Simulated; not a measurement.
# SnP2Se4: results and run times by method

The system is a crystal of composition SnP2Se4. A run at the r²SCAN level (7 atoms, 6×10×6 k mesh) took 1.9 min, on 1 thread of an Intel Xeon Platinum 8259CL (Cascade Lake). Every run below took under five minutes.

Cell: 7 atoms, space group P2/m, edges of 6.528, 3.808 and 7.116 Å, angles of 90°, 106.3° and 90°, 24.25 Å³ per atom. Single points with forces and stress, run with an electronic-structure code. Settings: a 6×10×6 k mesh; no spin polarisation. Each one ran with 1 thread of an Intel Xeon Platinum 8259CL (Cascade Lake).

| Method | Basis | Gap (eV) | Pressure (GPa) | Largest force (eV/Å) | Wall time | Notes |
| --- | --- | --- | --- | --- | --- | --- |
| PBE | PAW, 420 eV | none | 0.0 | 0.005 | 4.8 min | also bands on a path, DOS, Bader charges, populations and fields on a grid |
| r²SCAN | PAW, 500 eV | none | −1.0 | 0.092 | 1.9 min |  |

No ratio is drawn from the two times, since the runs differ in settings.

The r²SCAN run was launched with `dft run input.yaml --threads 1 --pin off --max-ram 2560MiB --backend cpu --events-out ev --progress --plain --runs-dir out`.

Times are wall-clock times, each measured once on a shared host, where other jobs can slow it. The times of the program are those of a development build of December 2026. Results belong to these settings; their convergence is not shown here.
